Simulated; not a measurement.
How long does B2GP-PLYP take for AsPH4O?

AsPH4O (SMILES PO[AsH2]) has 7 atoms, and is taken here as neutral and with spin multiplicity 3, which need not be its ground state. A run at the B2GP-PLYP/cc-pVDZ level (79 basis functions) needed 15 s, on 2 threads of an Arm Neoverse V2.

Neighbour distances: As–O 1.81 Å, P–O 1.65 Å, As–H 1.53 Å, P–H 1.43 Å. Single point, computed with an electronic-structure code. Settings: def2-mTZVPP (107 functions); unrestricted. r²SCANh took 13 s on 2 threads of an Arm Neoverse V2. Result: energy −2654.64117 hartree.

Another geometry was used too. Neighbour distances: As–O 2.26 Å, P–O 2.06 Å. No bond of normal length joins its 5 pieces, which come within 1.78 Å. The geometry need not be a minimum. Single point with forces, computed with an electronic-structure code. Settings: cc-pVDZ (79 functions); unrestricted; density fitting. B2GP-PLYP (15 frozen orbitals) took 15 s on 2 threads of an Arm Neoverse V2. Result: energy −2653.69462 hartree.

The B2GP-PLYP/cc-pVDZ run was launched with:
    dft run in.yaml --threads 2 --pin off --events-out ev --progress --plain --max-ram 4352MiB

Each time is the wall time of a single run on a host shared with other jobs, which makes it rough. The times of the program are those of a development build of December 2026. Unless noted, its times include a search for a lower state from other starts. Results belong to these settings; their convergence is not shown here.
